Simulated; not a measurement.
# Al6S: results and run times by method

Al6S has 7 atoms, and is taken here as neutral and with spin multiplicity 1. A run at the CCSD(T)/def2-TZVPP level (294 basis functions) needed 13 min, on 4 threads of an Arm Neoverse V2, building on an earlier run.

Neighbour distances: Al–S 2.45 to 2.75 Å, Al–Al 2.51 to 2.84 Å. Single points, run with an electronic-structure code. Each one ran with 4 threads of an Arm Neoverse V2.

| Method | Basis | Energy (hartree) | Correlation energy (hartree) | HOMO–LUMO gap (eV) | Wall time | Notes |
| --- | --- | --- | --- | --- | --- | --- |
| PBE-D4 | def2-TZVP (259 functions) | −1851.96440 | – | 0.88 | 4.5 s | no search from other starts; started from an earlier run |
| r²SCAN-D4 | def2-TZVP (259 functions) | −1852.71453 | – | 0.99 | 11 s | no search from other starts; started from an earlier run |
| B3LYP-D4 | def2-TZVP (259 functions) | −1853.02850 | – | 1.78 | 8.0 s | no search from other starts; started from an earlier run |
| LC-ωPBE | def2-TZVP (259 functions) | −1852.18048 | – | 5.25 | 7.0 s | no search from other starts; started from an earlier run |
| ωB97X-V | def2-TZVP (259 functions) | −1852.53392 | – | 5.11 | 20 s | no search from other starts; started from an earlier run |
| PBE0-DH | def2-mTZVPP (159 functions) | −1851.85824 | – | – | 17 s | 35 frozen orbitals |
| MP2 | def2-TZVP (259 functions) | −1849.72682 | −0.67491 | – | 8.5 s | 35 frozen orbitals; no search from other starts; started from an earlier run |
| RPA@PBE | def2-TZVP (259 functions) | −1850.05583 | −1.07972 | – | 8.5 s | 35 frozen orbitals; no search from other starts; started from an earlier run |
| CCSD(T) | def2-TZVPP (294 functions) | −1849.79483 | −0.74245 | – | 13 min | 35 frozen orbitals; no search from other starts; started from an earlier run |

No ratio to PBE-D4/def2-TZVP is drawn for the higher levels, because of different settings or a start from an earlier run.

The CCSD(T)/def2-TZVPP run was launched with `dft run in.yaml --threads 4 --pin off --events-out ev --progress --plain --max-ram 4787MiB`.

Each time is the wall time of a single run on a shared host, where other jobs can slow it. The times of the program are those of a development build of December 2026. Unless noted, its times include a search for a lower state from other starts. The results hold for the settings shown, and need not be converged.
